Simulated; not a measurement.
# The cost of calculations on Hf15TaSi16O64

The system is a supercell of composition Hf15TaSi16O64 with a charge of +1 per cell. A run at the HSE06 level (96 atoms, 1×1×1 k mesh) needed 28 s, on one NVIDIA H100 GPU and 4 threads of an AMD EPYC 7R13 (Zen 3), building on an earlier run. Every run below took under a minute.

Cell: 96 atoms, edges of 11.159 Å, angles of 106.9°, 106.9° and 114.8°, 11.07 Å³ per atom. Single points with forces, computed with an electronic-structure code. Settings: no spin polarisation. Each one ran with one NVIDIA H100 GPU and 4 threads of an AMD EPYC 7R13 (Zen 3).
- PBE (plane waves to 420 eV with PAW (an earlier set); 2×2×2 shifted mesh; started from an earlier run; also populations and analysis of states): 23 s; gap 3.78 eV, largest force 0.017 eV/Å
- r²SCAN (plane waves to 500 eV with PAW (an earlier set); 1×1×1 mesh): 5.1 s; gap 4.16 eV, largest force 0.292 eV/Å
- HSE06 (plane waves to 420 eV with PAW (an earlier set); 1×1×1 mesh; started from an earlier run; also populations and analysis of states): 28 s; gap 5.36 eV, largest force 0.393 eV/Å

No ratio to PBE is drawn for r²SCAN or HSE06, since the runs differ in settings.

Each time is the wall time of a single run on a host shared with other jobs, which makes it rough. Other jobs may have used the GPU too. The times of the program are those of a development build of December 2026. Gaps lie between the cell's highest filled and lowest empty level on the k mesh. The 1×1×1 mesh is coarse, and a denser one would cost more. Results belong to these settings; their convergence is not shown here.
